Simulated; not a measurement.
How long does r²SCAN take for Ti4Mo?

The system is a crystal of composition Ti4Mo. A run at the r²SCAN level (5 atoms, 12×12×12 k mesh) needed 38 s, on 1 thread of an Intel Xeon 6975P-C (Granite Rapids). Every run below took under five minutes.

Cell: 5 atoms, space group R-3m, edges of 5.325 Å, angles of 50.9°, 16.79 Å³ per atom. Single points with forces and stress, computed with an electronic-structure code. Settings: a 12×12×12 k mesh; no spin polarisation. Each one ran with 1 thread of an Intel Xeon 6975P-C (Granite Rapids).

Method  Basis        Gap (eV)  Pressure (GPa)  Largest force (eV/Å)  Wall time  Notes
PBE     PAW, 420 eV  none      0.0             0.003                 74 s       also bands on a path, DOS, Bader charges, populations and fields on a grid
r²SCAN  PAW, 500 eV  none      −1.2            0.176                 38 s

No cost ratio is given, since the runs differ in settings.

The r²SCAN run was launched with:
    dft run input.yaml --threads 1 --pin off --max-ram 2560MiB --backend cpu --events-out ev --progress --plain --runs-dir out

Each time is the wall time of a single run on a host shared with other jobs, which makes it rough. The times of the program are those of a development build of December 2026. Results belong to these settings; their convergence is not shown here.
